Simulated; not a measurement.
# How long does r²SCAN take for CuIn2?

The system is a crystal of composition CuIn2. A run at the r²SCAN level (3 atoms, 12×12×12 k mesh) took 93 s, on 1 thread of an AMD EPYC (Zen 3). Every run below took under five minutes.

Cell: 3 atoms, space group Fm-3m, edges of 4.524 Å, angles of 60°, 21.82 Å³ per atom. Single points with forces, stress, bands on a path, DOS, Bader charges and populations, run with an electronic-structure code. Settings: a 12×12×12 k mesh; no spin polarisation. Hardware for each run: 1 thread of an AMD EPYC (Zen 3).

| Method | Basis | Gap (eV) | Pressure (GPa) | Wall time | Notes |
| --- | --- | --- | --- | --- | --- |
| PBE | PAW, 420 eV | none | 0.0 | 54 s |  |
| PBEsol | PAW, 420 eV | none | −3.9 | 53 s | also fields on a grid |
| r²SCAN | PAW, 500 eV | none | −3.0 | 93 s | also fields on a grid |

No ratio to PBE is drawn for r²SCAN, since the runs differ in settings.

Starting cell: 3 atoms, space group Fm-3m, edges of 4.355 Å, angles of 120°, 120° and 90°, 19.47 Å³ per atom. Relaxation of cell and atoms, computed with an electronic-structure code. Settings: plane waves to 500 eV with PAW; a 14×14×14 k mesh; no spin polarisation. r²SCAN took 4.1 min on 1 thread of an Arm Neoverse V2. Result: relaxed volume 20.78 Å³/atom, no gap.

The r²SCAN (single point) run was launched with `dft run input.yaml --threads 1 --pin off --max-ram 2560MiB --backend cpu --events-out ev --progress --plain --runs-dir out`.

Times are wall-clock times, each measured once on a host shared with other jobs, which makes it rough. The times of the program are those of a development build of December 2026. Results belong to these settings; their convergence is not shown here.
